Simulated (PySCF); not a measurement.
# Timings for C3H4BF4N: BP86, PBE0 and more

C3H4BF4N (SMILES F[BH2-][N+]#CCC(F)(F)F) has 13 atoms, and is taken here as neutral and with spin multiplicity 1. An NMR calculation at the PBE0/pcSseg-1 level (173 basis functions) finished in 24 s in PySCF, on 1 thread of an Arm Neoverse V1. Every run below took under a minute.

Neighbour distances include: C–F 1.33 to 1.34 Å, B–F 1.39 Å, C–N 1.15 Å, B–N 1.51 Å. NMR calculations with field gradients, computed with PySCF 2.14.0 (with in-house routines). Settings: density fitting. Each one ran with 1 thread of an Arm Neoverse V1.

| Method | Basis | Mean C shielding (ppm) | Mean H shielding (ppm) | HOMO–LUMO gap (eV) | Wall time | Notes |
| --- | --- | --- | --- | --- | --- | --- |
| BP86 | pcSseg-1 (173 functions) | 85.9 | 28.01 | 3.59 | 32 s | also a triplet excitation |
| PBE0 | pcSseg-1 (173 functions) | 92.5 | 28.19 | 5.95 | 24 s |  |
| X3LYP | 6-311G** (186 functions) | 92.4 | 28.68 | 5.69 | 51 s | also fields on a grid |

No ratio to BP86/pcSseg-1 is drawn for PBE0/pcSseg-1 or X3LYP/6-311G**, since the runs differ in settings.

Times are wall-clock times, each measured once on a host shared with other jobs, which makes it rough. Results belong to these settings; their convergence is not shown here.
